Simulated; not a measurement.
C4H4O: results and run times by method

C4H4O (SMILES C#CC(=C)O) has 9 atoms, and is taken here as neutral and with spin multiplicity 1. A run at the CCSD(T)/def2-TZVPP level (211 basis functions) finished in 31 s, on 4 threads of an Intel Xeon Platinum 8488C (Sapphire Rapids). Every run below took under a minute.

Neighbour distances: C–O 1.36 Å, C–C 1.20 to 1.43 Å, O–H 0.96 Å, C–H 1.06 to 1.08 Å. Single points, run with an electronic-structure code. Hardware for each run: 4 threads of an Intel Xeon Platinum 8488C (Sapphire Rapids).

Method      Basis                         Energy (hartree)  Correlation energy (hartree)  HOMO–LUMO gap (eV)  Dipole (D)  Wall time  Notes
BLYP-D4     def2-TZVPP (211 functions)    −229.99688        –                             3.99                –           1.0 s
revPBE-D4   def2-TZVPP (211 functions)    −230.00702        –                             4.02                –           0.90 s
B97M-V      def2-TZVPP (211 functions)    −230.03288        –                             4.45                –           3.0 s
r²SCAN-D4   def2-TZVPP (211 functions)    −229.92009        –                             4.36                1.57        1.8 s      also forces
HF          ANO-RCC-VTZP (206 functions)  −228.77769        –                             –                   –           30 s
HSE06-D4    def2-TZVPP (211 functions)    −229.76981        –                             5.26                –           1.4 s
PBE0-D4     def2-TZVPP (211 functions)    −229.78219        –                             6.03                –           1.1 s
r²SCANh-D4  def2-TZVPP (211 functions)    −229.90638        –                             5.12                –           1.8 s
B2PLYP      def2-TZVPP (211 functions)    −229.86698        –                             –                   –           2.6 s      5 frozen orbitals
MP2         def2-QZVPP (405 functions)    −229.58605        −0.91514                      –                   –           10 s       5 frozen orbitals
RPA@PBE     def2-TZVPP (211 functions)    −229.95965        −1.34830                      –                   –           2.2 s      5 frozen orbitals
CCSD(T)     def2-TZVPP (211 functions)    −229.57916        −0.91828                      –                   –           31 s       5 frozen orbitals

At the same numerical settings on the same kind of machine, B2PLYP/def2-TZVPP took about 2.6 times as long as BLYP-D4/def2-TZVPP, RPA@PBE/def2-TZVPP about 2.2 times and CCSD(T)/def2-TZVPP about 31 times. No ratio to BLYP-D4/def2-TZVPP is drawn for r²SCAN-D4/def2-TZVPP or MP2/def2-QZVPP, since the runs differ in settings.

The CCSD(T)/def2-TZVPP run was launched with:
    dft run in.yaml --threads 4 --pin off --events-out ev --progress --plain --max-ram 10444MiB

Times are wall-clock times, each measured once on a host shared with other jobs, which makes it rough. The times of the program are those of a development build of December 2026. Unless noted, its times include a search for a lower state from other starts. The results hold for the settings shown, and need not be converged.
